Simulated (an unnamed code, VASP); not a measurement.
# How long does r²SCAN take for WTl?

The system is a crystal of composition WTl. A run at the r²SCAN level (2 atoms, 10×10×10 k mesh) needed 18 s in the unnamed code, on 1 thread of an Arm Neoverse V2, building on an earlier run.

Starting cell: 2 atoms, space group Pm-3m, edges of 3.369 Å, angles of 90°, 19.11 Å³ per atom. Relaxation of cell and atoms, computed with VASP 6.6.1. Settings: plane waves to 600 eV with PAW (Tl_d, W_sv); a 16×16×16 k mesh; no spin polarisation; PBE. Result: relaxed volume 19.01 Å³/atom, no gap.

Another cell: 2 atoms, space group Pm-3m, edges of 3.477 Å, angles of 90°, 21.02 Å³ per atom. Single point with forces, stress, bands on a path, DOS, Bader charges, populations and fields on a grid, run with the unnamed code. Settings: plane waves to 500 eV with PAW; a 10×10×10 k mesh; no spin polarisation; started from an earlier run. r²SCAN took 18 s on 1 thread of an Arm Neoverse V2. Result: no gap, pressure −15.6 GPa.

The r²SCAN run was launched with `dft run input.yaml --threads 1 --pin off --max-ram 2560MiB --backend cpu --events-out ev --progress --plain --runs-dir out`.

Times are wall-clock times, each measured once on a shared host, where other jobs can slow it. The unnamed code was a development build of December 2026, and later builds may differ in speed. Results belong to these settings; their convergence is not shown here.
